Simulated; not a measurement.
# Timings for SnBr3Cl: r²SCAN and PBE0

SnBr3Cl (SMILES [Cl][Sn]([Br])([Br])[Br]) has 5 atoms, and is taken here as neutral and with spin multiplicity 3, which need not be its ground state. A run at the PBE0/def2-SVPD level (182 basis functions) finished in 2.7 min, on 2 threads of an Intel Xeon 6975P-C (Granite Rapids).

Neighbour distances: Sn–Br 2.46 Å, Sn–Cl 2.32 Å. Single point, run with an electronic-structure code. Settings: def2-SVPD (182 functions); unrestricted; core potential. PBE0 took 2.7 min on 2 threads of an Intel Xeon 6975P-C (Granite Rapids). Result: energy −8394.90645 hartree.

Another geometry was used too. Neighbour distances: Sn–Br 2.54 Å, Sn–Cl 2.33 Å. Single point, computed with an electronic-structure code. Settings: def2-SVP (140 functions); unrestricted; no search from other starts; core potential. r²SCAN-D4 took 8.4 s on 2 threads of an Intel Xeon 6975P-C (Granite Rapids). Result: energy −8395.99011 hartree.

The PBE0/def2-SVPD run was launched with `dft run input.yaml --threads 2 --pin off --max-ram 6090MiB --events-out events.jsonl --progress --plain --runs-dir runs`.

Times are wall-clock times, each measured once on a host shared with other jobs, which makes it rough. The program was a development build of December 2026, and later builds may differ in speed. Unless noted, its times include a search for a lower state from other starts. Results belong to these settings; their convergence is not shown here.
